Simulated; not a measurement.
How long does CCSD(T) take for C6H5NOS?

C6H5NOS (SMILES C#Cc1ncc(OC)s1) has 14 atoms, and is taken here as neutral and with spin multiplicity 1. A run at the CCSD(T)/def2-SVP level (155 basis functions) needed 2.6 min, on 2 threads of an Intel Xeon at 2.5 GHz (Skylake/Cascade Lake). Every run below took under five minutes.

Neighbour distances include: C–S 1.75 to 1.79 Å, C–O 1.34 to 1.42 Å, C–N 1.32 to 1.36 Å, C–C 1.23 to 1.41 Å. Single points, run with an electronic-structure code. Hardware for each run: 2 threads of an Intel Xeon at 2.5 GHz (Skylake/Cascade Lake).

Method   Basis                       Energy (hartree)  Correlation energy (hartree)  Wall time  Notes
MP2      def2-TZVPP (360 functions)  −758.54134        −1.55281                      61 s       13 frozen orbitals
CCSD(T)  def2-SVP (155 functions)    −757.79567        −1.35711                      2.6 min    13 frozen orbitals

No cost ratio is given, since the runs differ in settings.

Another geometry was used too. Neighbour distances include: C–S 1.73 to 1.78 Å, C–O 1.35 to 1.41 Å, C–N 1.29 to 1.35 Å, C–C 1.20 to 1.40 Å. Single point, run with an electronic-structure code. Settings: def2-SVP (155 functions); no search from other starts. r²SCAN-D4 took 6.9 s on 2 threads of an Intel Xeon at 2.5 GHz (Skylake/Cascade Lake). Result: energy −759.09469 hartree, HOMO–LUMO gap 3.65 eV.

The CCSD(T)/def2-SVP run was launched with:
    dft run input.yaml --threads 2 --pin off --max-ram 5220MiB --events-out events.jsonl --progress --plain --runs-dir runs

Each time is the wall time of a single run on a host shared with other jobs, which makes it rough. The times of the program are those of a development build of December 2026. Unless noted, its times include a search for a lower state from other starts. The results hold for the settings shown, and need not be converged.
